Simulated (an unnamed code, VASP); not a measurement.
# Sn14Ge2 at 2 levels of theory: results, times and hardware

The system is an interface cell of composition Sn14Ge2. A run at the HSE06 level (16 atoms, 4×4×1 k mesh) needed 30 s in the unnamed code, on one NVIDIA GB300 GPU and 8 threads of an Arm Neoverse V2.

Cell: 16 atoms, edges of 4.624, 4.624 and 25.320 Å, angles of 90°. Single point with forces, populations and analysis of states, run with the unnamed code. Settings: plane waves to 420 eV with PAW; a 4×4×1 k mesh; no spin polarisation. HSE06 took 30 s on one NVIDIA GB300 GPU and 8 threads of an Arm Neoverse V2. Result: no gap, largest force 0.084 eV/Å.

The cell is the same as above. Single point with forces, stress and fields on a grid, run with VASP 6.6.1. Settings: plane waves to 410 eV with PAW (Ge_d, Sn_d); a 6×6×1 k mesh; no spin polarisation; PBEsol. Result: no gap, largest force 0.016 eV/Å.

Each time is the wall time of a single run on a host shared with other jobs, which makes it rough. Other jobs may have used the GPU too. The unnamed code was a development build of December 2026, and later builds may differ in speed. Results belong to these settings; their convergence is not shown here.
